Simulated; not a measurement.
# LiMgHSeO2 at 2 levels of theory: results, times and hardware

LiMgHSeO2 has 6 atoms, and is taken here as neutral and with spin multiplicity 1. A run at the r²SCAN-D4/def2-SVP level (92 basis functions) took 0.74 s, on 2 threads of an AMD EPYC 9R45 (Zen 5). Every run below took under ten seconds.

Neighbour distances include: Se–O 1.76 to 1.93 Å, Li–Se 2.68 Å, Mg–O 1.83 Å, Li–Mg 2.46 Å. Single points, computed with an electronic-structure code. Each one ran with 2 threads of an AMD EPYC 9R45 (Zen 5).
- r²SCAN-D4 (def2-SVP, 92 functions; no search from other starts): 0.74 s; energy −2759.62414 hartree
- HF (STO-3G, 43 functions): 0.14 s; energy −2726.29043 hartree

No cost ratio is given, since the runs differ in settings.

The r²SCAN-D4/def2-SVP run was launched with `dft run input.yaml --threads 2 --pin off --max-ram 4350MiB --events-out events.jsonl --progress --plain --runs-dir runs`.

Times are wall-clock times, each measured once on a host shared with other jobs, which makes it rough. The program was a development build of December 2026, and later builds may differ in speed. Unless noted, its times include a search for a lower state from other starts. Results belong to these settings; their convergence is not shown here.
